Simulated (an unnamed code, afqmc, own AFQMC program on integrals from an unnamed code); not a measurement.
Timings for RuOF: PBE, CCSDT(Q) and more

RuOF has 3 atoms, and is taken here as neutral and with spin multiplicity 2. A run at the CCSDT(Q)/def2-SVP level (59 basis functions) needed 28 s in the unnamed code, on one NVIDIA H100 GPU and 2 threads of an AMD EPYC 7R13 (Zen 3).

Neighbour distances: Ru–F 1.82 Å, Ru–O 1.62 Å. Single points, computed with the unnamed code. Settings: def2-SVP (59 functions); core potential.

Method    Energy (hartree)  Correlation energy (hartree)  Wall time  Hardware                                            Notes
PBE       −269.65434        –                             13 s       1 thread, AMD EPYC 7R13 (Zen 3)                     unrestricted
B97M-V    −269.69791        –                             60 s       1 thread, AMD EPYC 7R13 (Zen 3)                     unrestricted
r²SCAN    −269.73989        –                             42 s       1 thread, AMD EPYC 7R13 (Zen 3)                     unrestricted
HF        −268.18202        –                             15 s       1 thread, AMD EPYC 7R13 (Zen 3)                     unrestricted
B3LYP     −269.80571        –                             8.0 s      1 thread, AMD EPYC 7R13 (Zen 3)                     unrestricted
PBE0      −269.57785        –                             4.7 s      1 thread, AMD EPYC 7R13 (Zen 3)                     unrestricted
ωB97M-V   −269.62748        –                             16 s       1 thread, AMD EPYC 7R13 (Zen 3)                     unrestricted
B2PLYP    −269.43761        –                             12 s       1 thread, AMD EPYC 7R13 (Zen 3)                     6 frozen orbitals; unrestricted
RPA@PBE   −269.01144        −0.91892                      15 s       1 thread, AMD EPYC 7R13 (Zen 3)                     6 frozen orbitals; unrestricted
CCSD(T)   −268.80127        −0.64187                      49 s       1 thread, AMD EPYC 7R13 (Zen 3)                     6 frozen orbitals; restricted open-shell
CCSDT(Q)  −268.80257        −0.64315                      28 s       1 × NVIDIA H100 + 2 threads, AMD EPYC 7R13 (Zen 3)  6 frozen orbitals; restricted open-shell

No ratio to PBE is drawn for the higher levels, because of different hardware or settings or searches for a lower state. ⟨S²⟩ of the unrestricted determinant reaches 2.01, against 0.75 for a pure spin state. CCSDT(Q) lies 1.30 millihartree below CCSD(T).

The geometry is the same as above. Single point, run with afqmc (an in-house AFQMC program). Settings: def2-SVP (59 functions); unrestricted; 21 correlated electrons; integrals made beforehand. AFQMC/HF (phaseless, with the HF trial state; statistical error 2.33 millihartree) result: energy −268.80627 hartree.

The CCSDT(Q) run was launched with:
    dft run in.yaml --threads 2 --pin off --events-out ev --progress --plain --max-ram 24576MiB --backend cuda --devices 0, --max-vram 18GiB

Each time is the wall time of a single run on a host shared with other jobs, which makes it rough. Other jobs may have used the GPU too. The unnamed code was a development build of December 2026, and later builds may differ in speed. Unless noted, its times include a search for a lower state from other starts. The results hold for the settings shown, and need not be converged.
